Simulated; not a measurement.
# What PBE and full CI cost for BeAs

BeAs has 2 atoms, and is taken here with a charge of +1 and with spin multiplicity 5, which need not be its ground state. A run at the full CI/cc-pVDZ level (41 basis functions) needed 25 s, on 1 thread of an Arm Neoverse V2. Every run below took under a minute.

Neighbour distances: Be–As 2.18 Å. Single points, computed with an electronic-structure code. Each run used 1 thread of an Arm Neoverse V2.

| Method | Basis | Energy (hartree) | Correlation energy (hartree) | Wall time | Notes |
| --- | --- | --- | --- | --- | --- |
| PBE | cc-pVDZ (41 functions) | −2249.76703 | – | 1.1 s | unrestricted |
| revPBE | cc-pVDZ (41 functions) | −2249.96214 | – | 1.0 s | unrestricted |
| r²SCAN | cc-pVDZ (41 functions) | −2250.11971 | – | 2.9 s | unrestricted; also forces |
| HF | cc-pVDZ (41 functions) | −2248.45412 | – | 0.45 s | unrestricted |
| B3LYP | cc-pVDZ (41 functions) | −2250.17826 | – | 1.4 s | unrestricted |
| CAM-B3LYP | cc-pVDZ (41 functions) | −2250.23590 | – | 1.6 s | unrestricted |
| ωB97M-V | cc-pVDZ (41 functions) | −2250.00503 | – | 6.5 s | unrestricted; also forces |
| B2PLYP | cc-pVDZ (41 functions) | −2249.70332 | – | 1.7 s | 15 frozen orbitals; unrestricted |
| MP2 | cc-pVDZ (41 functions) | −2248.51383 | −0.06085 | 0.96 s | 15 frozen orbitals; restricted open-shell; also forces |
| RPA@PBE | cc-pVDZ (41 functions) | −2248.58508 | −0.14690 | 1.1 s | 15 frozen orbitals; unrestricted |
| FIC-NEVPT4(SD)(4,7) | def2-SVP (41 functions) | −2248.25946 | – | 1.3 s | frozen core; restricted open-shell; no search from other starts |
| CCSD(T) | cc-pVDZ (41 functions) | −2248.53261 | −0.07850 | 1.8 s | 15 frozen orbitals; unrestricted; also forces |
| CCSDT(Q) | cc-pVDZ (41 functions) | −2248.53322 | −0.07911 | 3.2 s | 15 frozen orbitals; unrestricted |
| full CI | cc-pVDZ (41 functions) | −2248.53260 | – | 25 s | 15 frozen orbitals; restricted open-shell |

No ratio to PBE/cc-pVDZ is drawn for the higher levels, because of different settings or searches for a lower state. CCSDT(Q)/cc-pVDZ lies 0.61 millihartree below CCSD(T)/cc-pVDZ.

The full CI/cc-pVDZ run was launched with `dft run in.yaml --threads 1 --pin off --events-out ev --progress --plain --max-ram 2393MiB`.

Times are wall-clock times, each measured once on a host shared with other jobs, which makes it rough. The times of the program are those of a development build of December 2026. Unless noted, its times include a search for a lower state from other starts. Results belong to these settings; their convergence is not shown here.
